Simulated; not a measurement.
# What PBE and CCSD(T) cost for CHBF

CHBF has 4 atoms, and is taken here with a charge of +1 and with spin multiplicity 1. A run at the CCSD(T)/def2-TZVPP level (107 basis functions) took 23 s, on 2 threads of an Arm Neoverse V1. Every run below took under a minute.

Neighbour distances: B–F 1.43 Å, B–C 1.48 Å, F–H 0.97 Å. Single points, computed with an electronic-structure code. Settings: def2-TZVPP (107 functions). Each run used 2 threads of an Arm Neoverse V1.

| Method | Energy (hartree) | Correlation energy (hartree) | HOMO–LUMO gap (eV) | Wall time | Notes |
| --- | --- | --- | --- | --- | --- |
| PBE-D4 | −162.63231 | – | – | 1.6 s |  |
| r²SCAN-D4 | −162.72770 | – | – | 3.2 s |  |
| B3LYP-D4 | −162.82578 | – | – | 1.8 s |  |
| PBE0-D4 | −162.63256 | – | 2.15 | 1.7 s |  |
| ωB97M-V | −162.77489 | – | – | 7.0 s |  |
| CCSD(T) | −162.52760 | −0.49651 | – | 23 s | 3 frozen orbitals |

With matching settings and hardware, r²SCAN-D4 took about 2.0 times as long as PBE-D4, ωB97M-V about 4.4 times and CCSD(T) about 14 times.

The CCSD(T) run was launched with `dft run in.yaml --threads 2 --pin off --events-out ev --progress --plain --max-ram 4352MiB`.

Each time is the wall time of a single run on a host shared with other jobs, which makes it rough. The program was a development build of December 2026, and later builds may differ in speed. Unless noted, its times include a search for a lower state from other starts. Results belong to these settings; their convergence is not shown here.
